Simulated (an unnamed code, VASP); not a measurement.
What r²SCAN cost for H12O6

The system is a disordered cell of composition H12O6. A relaxation of the atoms at the r²SCAN-D3(BJ) level (18 atoms, 1×1×1 k mesh) needed 4.3 min in the unnamed code, on 1 thread of an Arm Neoverse V1.

Starting cell: 18 atoms, edges of 5.646 Å, angles of 90°, 10.00 Å³ per atom. Relaxation of the atoms, computed with the unnamed code. Further output: fields on a grid. Settings: plane waves to 500 eV with PAW; a 1×1×1 k mesh; no spin polarisation. r²SCAN-D3(BJ) took 4.3 min on 1 thread of an Arm Neoverse V1. Result: gap 5.81 eV.

Cell: 18 atoms, edges of 5.646 Å, angles of 90°, 10.00 Å³ per atom. Its atoms' positions may differ from those above. Single point with forces and stress, run with VASP 6.6.1. Settings: plane waves to 520 eV with PAW (H, O); a 1×1×1 k mesh; no spin polarisation; PBE-D3(BJ). Result: pressure 0.1 GPa, largest force 0.131 eV/Å.

The r²SCAN-D3(BJ) run was launched with:
    dft run input.yaml --threads 1 --pin off --max-ram 3072MiB --backend cpu --events-out ev --progress --plain --runs-dir out

Each time is the wall time of a single run on a host shared with other jobs, which makes it rough. The unnamed code was a development build of December 2026, and later builds may differ in speed. Gaps lie between the cell's highest filled and lowest empty level on the k mesh. The 1×1×1 mesh is coarse, and a denser one would cost more. Results belong to these settings; their convergence is not shown here.
